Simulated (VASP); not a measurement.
# How long does r²SCAN take for Mo2H5?

The system is a crystal of composition Mo2H5. A run at the r²SCAN level (7 atoms, 12×12×12 k mesh) finished in 6.7 min in VASP, with 1 MPI rank on an Intel Xeon Platinum 8481C (Sapphire Rapids). Every run below took under ten minutes.

Cell: 7 atoms, space group F-43m, edges of 4.118 Å, angles of 60°, 7.05 Å³ per atom. Single points with forces and stress, computed with VASP 6.6.1. Settings: a 12×12×12 k mesh; no spin polarisation.

| Method | Basis | Gap (eV) | Pressure (GPa) | Largest force (eV/Å) | Wall time | Hardware |
| --- | --- | --- | --- | --- | --- | --- |
| PBE | PAW (H, Mo_sv), 520 eV | none | 0.2 | 0.002 | 56 s | 1 MPI rank, virtual AMD Turin |
| r²SCAN | PAW (H, Mo_sv), 550 eV | none | −1.6 | 0.071 | 6.7 min | 1 MPI rank, Intel Xeon Platinum 8481C (Sapphire Rapids) |

No ratio is drawn from the two times, since the runs differ in hardware and settings. The time of r²SCAN includes a first step with PBE, which took 1.7 min. A busy host probably lengthened the run of PBE.

Each step of the r²SCAN run was launched with `mpirun -np 1 vasp_std > vasp.out`.

Times are wall-clock times, each measured once on a host shared with other jobs, which makes it rough. The results hold for the settings shown, and need not be converged.
